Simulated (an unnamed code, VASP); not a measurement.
# How long does r²SCAN take for TaAs3?

The system is a crystal of composition TaAs3. A run at the r²SCAN level (4 atoms, 7×7×7 k mesh) needed 3.3 min in VASP, with 1 MPI rank on an Intel Xeon (Emerald Rapids).

Starting cell: 4 atoms, space group I4/mmm, edges of 5.710 Å, angles of 131.2°, 131.2° and 71.5°, 25.77 Å³ per atom. Relaxation of cell and atoms, computed with the unnamed code. Settings: plane waves to 420 eV with PAW; a 6×6×6 k mesh; no spin polarisation; PBE. Result: relaxed volume 17.82 Å³/atom, no gap.

Another cell: 4 atoms, space group I4/mmm, edges of 4.007, 4.007 and 5.420 Å, angles of 68.3°, 68.3° and 90°, 18.55 Å³ per atom. Single point with forces and stress, computed with VASP 6.6.1. Settings: plane waves to 550 eV with PAW (As, Ta_pv); a 7×7×7 k mesh; no spin polarisation. r²SCAN took 3.3 min with 1 MPI rank on an Intel Xeon (Emerald Rapids). Result: no gap, pressure −5.5 GPa.

The time of r²SCAN includes a first step with PBE, which took 41 s.

Each step of the r²SCAN run was launched with `mpirun -np 1 vasp_std > vasp.out`.

Times are wall-clock times, each measured once on a host shared with other jobs, which makes it rough. The unnamed code was a development build of December 2026. The results hold for the settings shown, and need not be converged.
